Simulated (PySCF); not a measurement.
# Timings for C6H9F: BLYP and PBE0

C6H9F (SMILES CC1=C(CF)CC1) has 16 atoms, and is taken here as neutral and with spin multiplicity 1. An NMR calculation at the PBE0/pcSseg-1 level (164 basis functions) finished in 19 s in PySCF, on 1 thread of an Arm Neoverse V2. Every run below took under a minute.

Neighbour distances: C–F 1.38 Å, C–C 1.34 to 1.55 Å, C–H 1.09 to 1.10 Å. NMR calculations with field gradients, computed with PySCF 2.14.0 (with in-house routines). Settings: density fitting. Hardware for each run: 1 thread of an Arm Neoverse V2.
- BLYP (STO-3G, 44 functions; also a triplet excitation): 6.7 s; mean C shielding 167.9 ppm, mean H shielding 31.18 ppm, HOMO–LUMO gap 4.91 eV
- PBE0 (pcSseg-1, 164 functions): 19 s; mean C shielding 110.9 ppm, mean H shielding 28.85 ppm, HOMO–LUMO gap 7.30 eV

No cost ratio is given, since the runs differ in settings.

Times are wall-clock times, each measured once on a shared host, where other jobs can slow it. The results hold for the settings shown, and need not be converged.
